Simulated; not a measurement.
AlB2NH3 at 2 levels of theory: results, times and hardware

AlB2NH3 has 7 atoms, and is taken here as neutral and with spin multiplicity 2. A run at the r²SCAN-D4/def2-SVP level (75 basis functions) needed 4.8 s, on 1 thread of an Arm Neoverse V1. Every run below took under ten seconds.

Neighbour distances: Al–N 1.79 Å, B–N 1.35 to 1.61 Å, B–B 1.70 Å, B–H 1.16 to 1.18 Å. Single points, run with an electronic-structure code. Settings: unrestricted. Each one ran with 1 thread of an Arm Neoverse V1.

Method     Basis                    Energy (hartree)  Wall time  Notes
r²SCAN-D4  def2-SVP (75 functions)  −348.39558        4.8 s      no search from other starts
HF         STO-3G (27 functions)    −343.21554        0.30 s

No ratio is drawn from the two times, since the runs differ in settings.

The r²SCAN-D4/def2-SVP run was launched with:
    dft run input.yaml --threads 1 --pin off --max-ram 2610MiB --events-out events.jsonl --progress --plain --runs-dir runs

Times are wall-clock times, each measured once on a shared host, where other jobs can slow it. The times of the program are those of a development build of December 2026. Unless noted, its times include a search for a lower state from other starts. Results belong to these settings; their convergence is not shown here.
